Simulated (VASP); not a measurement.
How long does r²SCAN take for SrGaSi?

The system is a crystal of composition SrGaSi. A run at the r²SCAN level (3 atoms, 8×8×6 k mesh) took 92 s in VASP, with 1 MPI rank on an Intel Xeon 6975P-C (Granite Rapids). Every run below took under five minutes.

Cell: 3 atoms, space group P-6m2, edges of 4.180, 4.180 and 4.736 Å, angles of 90°, 90° and 120°, 23.88 Å³ per atom. Single points with forces and stress, computed with VASP 6.6.1. Settings: no spin polarisation.

Method  Basis                          k mesh  Gap (eV)  Pressure (GPa)  Wall time  Hardware                                                 Notes
LDA     PAW (Ga_d, Si, Sr_sv), 500 eV  9×9×7   none      −3.1            42 s       1 MPI rank, Intel Xeon Platinum 8259CL (Cascade Lake)
PBE     PAW (Ga_d, Si, Sr_sv), 500 eV  6×6×5   none      1.0             15 s       1 MPI rank, Intel Xeon Platinum 8488C (Sapphire Rapids)
r²SCAN  PAW (Ga_d, Si, Sr_sv), 520 eV  8×8×6   none      0.0             92 s       1 MPI rank, Intel Xeon 6975P-C (Granite Rapids)          also fields on a grid

No ratio to PBE is drawn for r²SCAN, since the runs differ in hardware and settings. The time of r²SCAN includes a first step with PBE, which took 24 s.

Each step of the r²SCAN run was launched with:
    mpirun -np 1 vasp_std > vasp.out

Times are wall-clock times, each measured once on a shared host, where other jobs can slow it. Results belong to these settings; their convergence is not shown here.
